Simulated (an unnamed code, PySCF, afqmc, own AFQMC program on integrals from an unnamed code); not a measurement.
# CH2Al at 14 levels of theory: results, times and hardware

CH2Al has 4 atoms, and is taken here as neutral and with spin multiplicity 2.

Neighbour distances: Al–C 1.97 Å, C–H 1.09 Å. Single points, run with the unnamed code. Settings: 6-31G (26 functions).

| Method | Energy (hartree) | Correlation energy (hartree) | Wall time | Hardware | Notes |
| --- | --- | --- | --- | --- | --- |
| PBE | −281.41488 | – | 1.3 s | 1 thread, AMD EPYC 7R13 (Zen 3) | unrestricted |
| r²SCAN | −281.55377 | – | 2.9 s | 1 thread, AMD EPYC 7R13 (Zen 3) | unrestricted |
| HF | −280.84372 | – | 0.42 s | 1 thread, AMD EPYC 7R13 (Zen 3) | unrestricted |
| B3LYP | −281.63536 | – | 1.5 s | 1 thread, AMD EPYC 7R13 (Zen 3) | unrestricted |
| PBE0 | −281.44490 | – | 2.0 s | 1 thread, AMD EPYC 7R13 (Zen 3) | unrestricted |
| ωB97M-V | −281.57307 | – | 5.5 s | 1 thread, AMD EPYC 7R13 (Zen 3) | unrestricted |
| PBE-QIDH | −281.30671 | – | 1.9 s | 1 thread, AMD EPYC 7R13 (Zen 3) | 6 frozen orbitals; unrestricted |
| RPA@PBE | −281.03666 | −0.20420 | 1.9 s | 1 thread, AMD EPYC 7R13 (Zen 3) | 6 frozen orbitals; unrestricted |
| CCSD(T) | −280.97116 | −0.12744 | 1.8 s | 1 thread, AMD EPYC 7R13 (Zen 3) | 6 frozen orbitals; unrestricted |
| CCSDT(Q) | −280.97187 | −0.12815 | 4.6 s | 1 thread, AMD EPYC 7R13 (Zen 3) | 6 frozen orbitals; unrestricted |
| CCSDTQ | −280.97188 | −0.12816 | 30 s | 1 × NVIDIA H100 + 2 threads, AMD EPYC 7R13 (Zen 3) | 6 frozen orbitals; unrestricted |
| full CI | −280.97189 | – | 20 s | 1 × NVIDIA H100 + 2 threads, AMD EPYC 7R13 (Zen 3) | 6 frozen orbitals; restricted open-shell |

No ratio to PBE is drawn for the higher levels, because of different hardware or settings or searches for a lower state. CCSDTQ lies 0.72 millihartree below CCSD(T).

The geometry is the same as above. Single point, run with afqmc (an in-house AFQMC program). Settings: cc-pVDZ (42 functions); unrestricted; 9 correlated electrons; integrals made beforehand. AFQMC/HF (phaseless, with the HF trial state; statistical error 1.69 millihartree) result: energy −281.07937 hartree.

Neighbour distances: Al–C 1.97 Å, C–H 1.09 Å. Single points, computed with PySCF 2.14.0. Settings: cc-pVTZ (92 functions); unrestricted. Hardware for each run: 1 thread of an Arm Neoverse V1.

| Method | Energy (hartree) | Correlation energy (hartree) | Dipole (D) | Notes |
| --- | --- | --- | --- | --- |
| PBE | −281.46860 | – | 1.12 |  |
| r²SCAN | −281.60934 | – | 1.18 |  |
| ωB97M-V | −281.62740 | – | 0.81 |  |
| B2PLYP | −281.51089 | – | – | 6 frozen orbitals |
| CCSD(T) | −281.14001 | −0.23701 | – | 6 frozen orbitals |

No ratio to PBE is drawn for the higher levels, since the runs differ in settings.

The AFQMC/HF/cc-pVDZ run was launched with `afqmc ham --method phaseless --trial hf --walkers 120 --populations 1 --least-time 40 --time-step 0.005 --steps-per-block 20 --equilibration-blocks 112 --max-blocks 600 --target-error 0.00108 --factor-cut 1e-05 --start spin_pure --seed 8594 --taylor-order 6`.

Each time is the wall time of a single run on a shared host, where other jobs can slow it. Other jobs may have used the GPU too. The times of the unnamed code are those of a development build of December 2026. Unless noted, its times include a search for a lower state from other starts. Results belong to these settings; their convergence is not shown here.
